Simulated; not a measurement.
# How long does B97 take for AlBH2SO?

AlBH2SO has 6 atoms, and is taken here with a charge of −1 and with spin multiplicity 2. A run at the B97/def2-TZVP level (148 basis functions) needed 2.5 s, on 2 threads of an AMD EPYC 9R45 (Zen 5).

Neighbour distances include: B–S 1.79 Å, Al–O 1.79 Å, Al–B 1.98 Å, B–O 1.34 Å. Single points with forces, run with an electronic-structure code. Settings: unrestricted. Each run used 2 threads of an AMD EPYC 9R45 (Zen 5).

| Method | Basis | Energy (hartree) | Wall time | Notes |
| --- | --- | --- | --- | --- |
| B97 | def2-TZVP (148 functions) | −741.89137 | 2.5 s | no search from other starts |
| BHLYP-D3(BJ) | aug-cc-pVDZ (118 functions) | −741.92178 | 12 s |  |

No ratio is drawn from the two times, since the runs differ in settings.

The B97/def2-TZVP run was launched with `dft run in.yaml --threads 2 --pin off --events-out ev --progress --plain --max-ram 4352MiB`.

Each time is the wall time of a single run on a host shared with other jobs, which makes it rough. The program was a development build of December 2026, and later builds may differ in speed. Unless noted, its times include a search for a lower state from other starts. Results belong to these settings; their convergence is not shown here.
